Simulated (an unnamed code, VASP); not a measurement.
# What r²SCAN cost for CuHg

The system is a crystal of composition CuHg. A relaxation of cell and atoms at the r²SCAN level (2 atoms, 14×14×14 k mesh) needed 55 s in the unnamed code, on 1 thread of an Arm Neoverse V1.

Starting cell: 2 atoms, space group Pm-3m, edges of 3.222 Å, angles of 90°, 16.72 Å³ per atom. Relaxation of cell and atoms, computed with the unnamed code. Settings: plane waves to 500 eV with PAW; a 14×14×14 k mesh; no spin polarisation. r²SCAN took 55 s on 1 thread of an Arm Neoverse V1. Result: relaxed volume 16.15 Å³/atom, no gap.

Another cell: 2 atoms, space group Pm-3m, edges of 3.293 Å, angles of 90°, 17.85 Å³ per atom. Single point, run with VASP 6.6.1. Settings: plane waves to 600 eV with PAW (Cu, Hg); a 10×10×10 k mesh; no spin polarisation; PBE. Result: no gap, pressure −4.1 GPa.

A busy host probably lengthened the run of PBE.

The r²SCAN run was launched with `dft run input.yaml --threads 1 --pin off --max-ram 2560MiB --backend cpu --events-out ev --progress --plain --runs-dir out`.

Times are wall-clock times, each measured once on a host shared with other jobs, which makes it rough. The unnamed code was a development build of December 2026, and later builds may differ in speed. The results hold for the settings shown, and need not be converged.
